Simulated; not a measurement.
# How long does B3LYP take for C4Ag13O4?

C4Ag13O4 has 21 atoms, and is taken here as neutral and with spin multiplicity 2. A run at the B3LYP-D4/def2-SVP level (515 basis functions) needed 15 s, on one NVIDIA H100 GPU and 2 threads of an AMD EPYC 7R13 (Zen 3), building on an earlier run. Every run below took under a minute.

Neighbour distances: Ag–Ag 2.76 to 3.18 Å, Ag–C 2.02 Å, C–O 1.16 Å. Single points, computed with an electronic-structure code. Settings: def2-SVP (515 functions); unrestricted; no search from other starts; density fitting; core potential. Each run used one NVIDIA H100 GPU and 2 threads of an AMD EPYC 7R13 (Zen 3).

| Method | Energy (hartree) | Wall time | Notes |
| --- | --- | --- | --- |
| PBE-D4 | −2363.65616 | 10 s | started from an earlier run |
| B3LYP-D4 | −2364.59795 | 15 s | started from an earlier run |
| PBE0-D4 | −2363.32430 | 13 s |  |

No ratio to PBE-D4 is drawn for B3LYP-D4 or PBE0-D4, because of different settings or a start from an earlier run.

The B3LYP-D4 run was launched with `dft run in.yaml --threads 2 --pin off --events-out ev --progress --plain --max-ram 32768MiB --backend cuda --devices 0, --max-vram 18GiB`.

Times are wall-clock times, each measured once on a shared host, where other jobs can slow it. Other jobs may have used the GPU too. The times of the program are those of a development build of December 2026. Results belong to these settings; their convergence is not shown here.
